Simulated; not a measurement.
# How long does r²SCAN take for AlSi2H6OF3?

AlSi2H6OF3 (SMILES [F][AlH2-][O+]([SiH2]F)[SiH2]F) has 13 atoms, and is taken here as neutral and with spin multiplicity 1. A run at the r²SCAN-D4/def2-SVP level (140 basis functions) needed 1.7 s, on 2 threads of an Intel Xeon 6975P-C (Granite Rapids). Every run below took under ten seconds.

Neighbour distances include: Si–F 1.60 Å, Al–F 1.66 Å, Si–O 1.66 Å, Al–O 1.98 Å. Single points, computed with an electronic-structure code. Hardware for each run: 2 threads of an Intel Xeon 6975P-C (Granite Rapids).
- r²SCAN-D4 (def2-SVP, 140 functions; no search from other starts): 1.7 s; energy −1199.24919 hartree, HOMO–LUMO gap 6.27 eV
- HF (STO-3G, 53 functions): 0.22 s; energy −1181.83327 hartree

No ratio is drawn from the two times, since the runs differ in settings.

The r²SCAN-D4/def2-SVP run was launched with `dft run input.yaml --threads 2 --pin off --max-ram 6090MiB --events-out events.jsonl --progress --plain --runs-dir runs`.

Times are wall-clock times, each measured once on a host shared with other jobs, which makes it rough. The times of the program are those of a development build of December 2026. Unless noted, its times include a search for a lower state from other starts. Results belong to these settings; their convergence is not shown here.
